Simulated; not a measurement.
# Timings for W17BiS36: PBE, HSE06 and more

The system is a supercell of composition W17BiS36. A run at the HSE06 level (54 atoms, 1×1×1 shifted k mesh) took 5.4 min, on 8 threads of an Intel Xeon 6975P-C (Granite Rapids), building on an earlier run. Every run below took under ten minutes.

Cell: 54 atoms, edges of 9.381, 9.381 and 12.165 Å, angles of 90°, 90° and 120°, 17.17 Å³ per atom. Single points with forces, computed with an electronic-structure code. Settings: a 1×1×1 shifted k mesh; spin-polarised; total moment held. Hardware for each run: 8 threads of an Intel Xeon 6975P-C (Granite Rapids).

| Method | Basis | Gap (eV) | Largest force (eV/Å) | Net moment (μB) | Wall time | Notes |
| --- | --- | --- | --- | --- | --- | --- |
| PBE | PAW (an earlier set), 550 eV | 0.10 | 0.011 | 1.00 | 18 s |  |
| r²SCAN | PAW (an earlier set), 500 eV | 0.18 | 0.343 | 1.00 | 29 s |  |
| HSE06 | PAW (an earlier set), 420 eV | – | 0.569 | – | 5.4 min | started from an earlier run; also populations, field gradients and analysis of states |

No ratio to PBE is drawn for r²SCAN or HSE06, since the runs differ in settings. At one k point in this cell, the results of HSE06 may be off.

The HSE06 run was launched with `dft run input.yaml --threads 8 --pin off --max-ram 18841MiB --backend cpu --events-out ev --progress --plain --runs-dir out`.

Each time is the wall time of a single run on a shared host, where other jobs can slow it. The times of the program are those of a development build of December 2026. With spin, its times can include a search for a lower state. Gaps lie between the cell's highest filled and lowest empty level on the k mesh. The 1×1×1 mesh is coarse, and a denser one would cost more. Some runs may not have reached the lowest state. Results belong to these settings; their convergence is not shown here.
